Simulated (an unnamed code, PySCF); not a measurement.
# C4H8Cl2 at 5 levels of theory: results, times and hardware

C4H8Cl2 (SMILES CCCC(Cl)Cl) has 14 atoms, and is taken here as neutral and with spin multiplicity 1. A run at the CCSD(T)/def2-SVP level (132 basis functions) needed 22 s in the unnamed code, on 2 threads of an AMD EPYC 7R43 (Zen 3).

Neighbour distances: C–Cl 1.78 Å, C–C 1.52 to 1.53 Å, C–H 1.09 Å. NMR calculations, run with PySCF 2.14.0 (with in-house routines). Settings: density fitting. Hardware for each run: 1 thread of an Arm Neoverse V2.

| Method | Basis | Mean C shielding (ppm) | Mean H shielding (ppm) | HOMO–LUMO gap (eV) | Notes |
| --- | --- | --- | --- | --- | --- |
| OLYP | ANO-RCC-VDZP (132 functions) | 139.3 | 29.62 | 6.19 | continuum solvent, dimethylsulfoxide |
| CAM-B3LYP | pcSseg-1 (156 functions) | 139.9 | 29.85 | 11.31 | also field gradients |

Another geometry was used too. Neighbour distances: C–Cl 1.81 Å, C–C 1.52 to 1.53 Å, C–H 1.10 to 1.11 Å. Single points, computed with the unnamed code. Each run used 2 threads of an AMD EPYC 7R43 (Zen 3).

| Method | Basis | Energy (hartree) | Correlation energy (hartree) | Wall time | Notes |
| --- | --- | --- | --- | --- | --- |
| MP2 | def2-TZVPP (320 functions) | −1076.29080 | −1.08175 | 11 s | 14 frozen orbitals |
| CCSD(T) | def2-SVP (132 functions) | −1075.66748 | −0.94532 | 22 s | 14 frozen orbitals |

No ratio is drawn from the two times, since the runs differ in settings.

Neighbour distances: C–Cl 1.78 Å, C–C 1.52 to 1.53 Å, C–H 1.09 Å. Single point, run with the unnamed code. Settings: def2-SVP (132 functions); no search from other starts. r²SCAN-D4 took 2.3 s on 2 threads of an AMD EPYC 7R43 (Zen 3). Result: energy −1077.08589 hartree, HOMO–LUMO gap 7.08 eV.

The CCSD(T)/def2-SVP run was launched with `dft run input.yaml --threads 2 --pin off --max-ram 5220MiB --events-out events.jsonl --progress --plain --runs-dir runs`.

Each time is the wall time of a single run on a shared host, where other jobs can slow it. The unnamed code was a development build of December 2026, and later builds may differ in speed. Unless noted, its times include a search for a lower state from other starts. Results belong to these settings; their convergence is not shown here.
